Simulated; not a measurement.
# The cost of calculations on C2H3F3Ge

C2H3F3Ge has 9 atoms, and is taken here with a charge of −1 and with spin multiplicity 2. A run at the HSE06-D4/def2-TZVPD level (275 basis functions) finished in 38 s, on 4 threads of an Intel Xeon Platinum 8259CL (Cascade Lake), building on an earlier run. Every run below took under a minute.

Neighbour distances: Ge–F 1.72 Å, Ge–C 1.90 Å, C–C 1.34 Å, C–H 1.09 Å. Single points, run with an electronic-structure code. Settings: def2-TZVPD (275 functions); unrestricted; no search from other starts. Each one ran with 4 threads of an Intel Xeon Platinum 8259CL (Cascade Lake).
- PBE-D4 (started from an earlier run): 13 s; energy −2454.11721 hartree
- HSE06-D4 (started from an earlier run): 38 s; energy −2454.15561 hartree
- PBE0-D4: 35 s; energy −2454.17179 hartree

No ratio to PBE-D4 is drawn for HSE06-D4 or PBE0-D4, because of different settings or a start from an earlier run. The highest filled level lies above zero in at least one run, where the extra charge is then held only by the finite basis.

The HSE06-D4 run was launched with `dft run in.yaml --threads 4 --pin off --events-out ev --progress --plain --max-ram 8704MiB`.

Times are wall-clock times, each measured once on a shared host, where other jobs can slow it. The times of the program are those of a development build of December 2026. The results hold for the settings shown, and need not be converged.
